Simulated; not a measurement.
# Timings for CHClMgTe: HF and r²SCAN

CHClMgTe has 5 atoms, and is taken here as neutral and with spin multiplicity 1. A run at the r²SCAN-D4/def2-SVP level (81 basis functions) needed 2.6 s, on 2 threads of an Intel Xeon at 2.7 GHz. Every run below took under ten seconds.

Neighbour distances include: Te–Cl 2.82 Å, Mg–Te 2.96 Å, C–Te 1.88 Å, Mg–Cl 2.26 Å. Single points, run with an electronic-structure code. Each run used 2 threads of an Intel Xeon at 2.7 GHz.
- r²SCAN-D4 (def2-SVP, 81 functions; no search from other starts; core potential): 2.6 s; energy −966.70941 hartree
- HF (STO-3G, 51 functions): 0.71 s; energy −7236.71697 hartree

No ratio is drawn from the two times, since the runs differ in settings.

The r²SCAN-D4/def2-SVP run was launched with `dft run input.yaml --threads 2 --pin off --max-ram 4350MiB --events-out events.jsonl --progress --plain --runs-dir runs`.

Each time is the wall time of a single run on a shared host, where other jobs can slow it. The times of the program are those of a development build of December 2026. Unless noted, its times include a search for a lower state from other starts. Results belong to these settings; their convergence is not shown here.
